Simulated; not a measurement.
# C2H8OSn at 11 levels of theory: results, times and hardware

C2H8OSn (SMILES CO[CH2][SnH3]) has 12 atoms, and is taken here as neutral and with spin multiplicity 1. A run at the CCSD(T)/def2-TZVPP level (255 basis functions) finished in 4.3 min, on 4 threads of an Arm Neoverse V2. Every run below took under five minutes.

Neighbour distances: Sn–C 2.19 Å, C–O 1.40 Å, Sn–H 1.71 Å, C–H 1.09 to 1.10 Å. Single points, computed with an electronic-structure code. Settings: core potential. Each one ran with 4 threads of an Arm Neoverse V2.

| Method | Basis | Energy (hartree) | Correlation energy (hartree) | HOMO–LUMO gap (eV) | Dipole (D) | Wall time | Notes |
| --- | --- | --- | --- | --- | --- | --- | --- |
| LDA | def2-TZVPP (255 functions) | −368.89708 | – | 5.04 | – | 1.4 s |  |
| BLYP-D4 | def2-TZVPP (255 functions) | −370.45145 | – | 5.04 | – | 2.5 s |  |
| B97M-V | def2-TZVPP (255 functions) | −370.53895 | – | 5.58 | – | 11 s |  |
| r²SCAN-D4 | def2-TZVPP (255 functions) | −370.54756 | – | 5.77 | 1.03 | 5.0 s | also forces |
| BHLYP-D4 | def2-TZVPP (255 functions) | −370.40155 | – | 9.03 | – | 3.1 s |  |
| HSE06-D4 | def2-TZVPP (255 functions) | −370.37387 | – | 6.41 | – | 3.1 s |  |
| PBE0-D4 | def2-TZVPP (255 functions) | −370.38496 | – | 7.16 | – | 3.0 s |  |
| PBE-QIDH | def2-TZVPP (255 functions) | −370.16126 | – | – | – | 6.0 s | 7 frozen orbitals |
| MP2 | def2-QZVPP (493 functions) | −369.80358 | −1.18513 | – | – | 26 s | 7 frozen orbitals |
| RPA@PBE | def2-TZVPP (255 functions) | −370.03523 | −1.48325 | – | – | 7.0 s | 7 frozen orbitals |
| CCSD(T) | def2-TZVPP (255 functions) | −369.60902 | −0.99986 | – | – | 4.3 min | 7 frozen orbitals |

With matching settings and hardware, PBE-QIDH/def2-TZVPP took about 4.4 times as long as LDA/def2-TZVPP, RPA@PBE/def2-TZVPP about 5.2 times and CCSD(T)/def2-TZVPP about 190 times. No ratio to LDA/def2-TZVPP is drawn for r²SCAN-D4/def2-TZVPP or MP2/def2-QZVPP, since the runs differ in settings.

The CCSD(T)/def2-TZVPP run was launched with `dft run in.yaml --threads 4 --pin off --events-out ev --progress --plain --max-ram 10444MiB`.

Each time is the wall time of a single run on a host shared with other jobs, which makes it rough. The times of the program are those of a development build of December 2026. Unless noted, its times include a search for a lower state from other starts. Results belong to these settings; their convergence is not shown here.
